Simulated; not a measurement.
# The cost of calculations on CH4BrSi2

CH4BrSi2 (SMILES [SiH2][CH][SiH]Br) has 8 atoms, and is taken here as neutral and with spin multiplicity 2. A run at the r²SCAN-D4/def2-SVP level (102 basis functions) needed 2.7 s, on 2 threads of an Intel Xeon Platinum 8375C (Ice Lake). Every run below took under ten seconds.

Neighbour distances: Si–Br 2.27 Å, Si–C 1.78 to 1.83 Å, Si–H 1.45 to 1.46 Å, C–H 1.08 Å. Single points, run with an electronic-structure code. Settings: unrestricted. Each run used 2 threads of an Intel Xeon Platinum 8375C (Ice Lake).

| Method | Basis | Energy (hartree) | Wall time | Notes |
| --- | --- | --- | --- | --- |
| r²SCAN-D4 | def2-SVP (102 functions) | −3193.00329 | 2.7 s | no search from other starts |
| HF | STO-3G (45 functions) | −3155.54411 | 0.89 s |  |

No ratio is drawn from the two times, since the runs differ in settings. ⟨S²⟩ of the unrestricted determinant reaches 1.32, against 0.75 for a pure spin state.

The r²SCAN-D4/def2-SVP run was launched with `dft run input.yaml --threads 2 --pin off --max-ram 4350MiB --events-out events.jsonl --progress --plain --runs-dir runs`.

Times are wall-clock times, each measured once on a shared host, where other jobs can slow it. The times of the program are those of a development build of December 2026. Unless noted, its times include a search for a lower state from other starts. The results hold for the settings shown, and need not be converged.
